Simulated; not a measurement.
# The cost of calculations on C8H20N4O2Ti

C8H20N4O2Ti has 35 atoms, and is taken here with a charge of −1 and with spin multiplicity 2. A run at the HSE06-D4/def2-TZVP level (599 basis functions) took 7.0 s, on one NVIDIA H100 GPU and 2 threads of an AMD EPYC 7R13 (Zen 3), building on an earlier run.

Neighbour distances include: Ti–O 1.80 to 1.81 Å, Ti–N 2.07 to 2.30 Å, Ti–C 2.54 to 2.59 Å, C–O 1.39 to 1.40 Å. Single points, computed with an electronic-structure code. Settings: def2-TZVP (599 functions); unrestricted; no search from other starts; density fitting. Each run used one NVIDIA H100 GPU and 2 threads of an AMD EPYC 7R13 (Zen 3).
- PBE-D4 (started from an earlier run): 4.7 s; energy −1535.20327 hartree
- HSE06-D4 (started from an earlier run): 7.0 s; energy −1535.19926 hartree
- PBE0-D4: 9.6 s; energy −1535.24643 hartree

No ratio to PBE-D4 is drawn for HSE06-D4 or PBE0-D4, because of different settings or a start from an earlier run. The highest filled level lies above zero in at least one run, where the extra charge is then held only by the finite basis.

The HSE06-D4 run was launched with `dft run in.yaml --threads 2 --pin off --events-out ev --progress --plain --max-ram 31744MiB --backend cuda --devices 0, --max-vram 18GiB`.

Times are wall-clock times, each measured once on a shared host, where other jobs can slow it. Other jobs may have used the GPU too. The program was a development build of December 2026, and later builds may differ in speed. Results belong to these settings; their convergence is not shown here.
